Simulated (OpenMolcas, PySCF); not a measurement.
# What PBE0 cost for ReNCl4

ReNCl4 has 6 atoms, and is taken here with a charge of −1 and with spin multiplicity 2. A run at the PBE0-D3(BJ)/ma-def2-SVP level (142 basis functions) took 58 s in PySCF, on 1 thread of an Intel Xeon 6975P-C (Granite Rapids).

Neighbour distances: Re–Cl 2.36 Å, Re–N 1.63 Å. Single point, run with PySCF 2.14.0 (with in-house routines). Settings: ma-def2-SVP (142 functions); unrestricted; density fitting; core potential. PBE0-D3(BJ) took 58 s on 1 thread of an Intel Xeon 6975P-C (Granite Rapids). Result: energy −1972.87904 hartree.

Another geometry was used too. Neighbour distances: Re–Cl 2.30 Å, Re–N 1.72 Å. Single point, run with OpenMolcas 26.06. Settings: ANO-RCC-MB (84 functions); restricted open-shell; DKH2; HF. Result: energy −18574.82237 hartree.

Each time is the wall time of a single run on a host shared with other jobs, which makes it rough. The results hold for the settings shown, and need not be converged.
